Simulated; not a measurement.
# CuSiNH2OF2 at 2 levels of theory: results, times and hardware

CuSiNH2OF2 (SMILES N=[Si](F)[OH+][Cu-][F]) has 8 atoms, and is taken here as neutral and with spin multiplicity 1. A run at the r²SCAN-D4/def2-SVP level (115 basis functions) finished in 1.2 s, on 2 threads of an Intel Xeon 6975P-C (Granite Rapids). Every run below took under ten seconds.

Neighbour distances include: Cu–F 1.68 Å, Cu–O 1.87 Å, Si–F 1.59 Å, Si–O 1.63 Å. Single points, run with an electronic-structure code. Each one ran with 2 threads of an Intel Xeon 6975P-C (Granite Rapids).
- r²SCAN-D4 (def2-SVP, 115 functions; no search from other starts): 1.2 s; energy −2260.18837 hartree, HOMO–LUMO gap 2.34 eV
- HF (STO-3G, 49 functions): 0.85 s; energy −2230.61056 hartree

No cost ratio is given, since the runs differ in settings.

The r²SCAN-D4/def2-SVP run was launched with `dft run input.yaml --threads 2 --pin off --max-ram 4350MiB --events-out events.jsonl --progress --plain --runs-dir runs`.

Each time is the wall time of a single run on a shared host, where other jobs can slow it. The times of the program are those of a development build of December 2026. Unless noted, its times include a search for a lower state from other starts. Results belong to these settings; their convergence is not shown here.
